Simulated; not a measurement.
# The cost of calculations on BaO

The system is a crystal of composition BaO. A run at the r²SCAN level (6 atoms, 8×6×6 k mesh) took 47 s, on 4 threads of an Arm Neoverse V2, building on an earlier run. Every run below took under five minutes.

Cell: 6 atoms, space group Amm2, edges of 3.810, 6.559 and 6.559 Å, angles of 119.7°, 90° and 90°, 23.73 Å³ per atom. Single points, computed with an electronic-structure code. Settings: no spin polarisation. Hardware for each run: 4 threads of an Arm Neoverse V2.

| Method | Basis | k mesh | Gap (eV) | Pressure (GPa) | Largest force (eV/Å) | Wall time | Notes |
| --- | --- | --- | --- | --- | --- | --- | --- |
| PBE | PAW, 420 eV | 4×4×4 | 2.37 | 0.0 | 0.004 | 2.6 s | also forces and stress |
| PBEsol | PAW, 420 eV | 8×6×6 | 2.25 | −2.8 | 0.059 | 61 s | also forces, stress, bands on a path, DOS, Bader charges, populations and fields on a grid |
| r²SCAN | PAW, 500 eV | 8×6×6 | 2.73 | – | – | 47 s | started from an earlier run; also bands on a path |

No ratio to PBE is drawn for r²SCAN, since the runs differ in settings.

The r²SCAN run was launched with `dft run input.yaml --threads 4 --pin off --max-ram 8192MiB --backend cpu --events-out ev --progress --plain --runs-dir out`.

Each time is the wall time of a single run on a host shared with other jobs, which makes it rough. The times of the program are those of a development build of December 2026. Gaps are read on the k mesh, which can miss the band edges. Results belong to these settings; their convergence is not shown here.
